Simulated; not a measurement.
# CH5BSe: results and run times by method

CH5BSe has 8 atoms, and is taken here as neutral and with spin multiplicity 1. A run at the CCSD(T)/def2-TZVPP level (180 basis functions) finished in 47 s, on 2 threads of an Arm Neoverse V2.

Neighbour distances include: B–Se 2.09 Å, B–C 1.42 Å, Se–H 1.47 to 1.48 Å, C–H 1.09 Å. Single points, run with an electronic-structure code. Settings: def2-TZVPP (180 functions). Each one ran with 2 threads of an Arm Neoverse V2.

| Method | Energy (hartree) | Correlation energy (hartree) | HOMO–LUMO gap (eV) | Wall time | Notes |
| --- | --- | --- | --- | --- | --- |
| PBE-D4 | −2467.01480 | – | – | 1.7 s |  |
| r²SCAN-D4 | −2467.41804 | – | – | 3.4 s |  |
| B3LYP-D4 | −2467.52868 | – | – | 2.2 s |  |
| PBE0-D4 | −2467.10307 | – | 4.81 | 2.2 s |  |
| ωB97M-V | −2467.28919 | – | – | 7.5 s |  |
| CCSD(T) | −2465.87891 | −0.62825 | – | 47 s | 11 frozen orbitals |

At the same numerical settings on the same kind of machine, r²SCAN-D4 took about 2.0 times as long as PBE-D4, ωB97M-V about 4.4 times and CCSD(T) about 27 times.

The CCSD(T) run was launched with `dft run in.yaml --threads 2 --pin off --events-out ev --progress --plain --max-ram 4352MiB`.

Each time is the wall time of a single run on a host shared with other jobs, which makes it rough. The times of the program are those of a development build of December 2026. Unless noted, its times include a search for a lower state from other starts. Results belong to these settings; their convergence is not shown here.
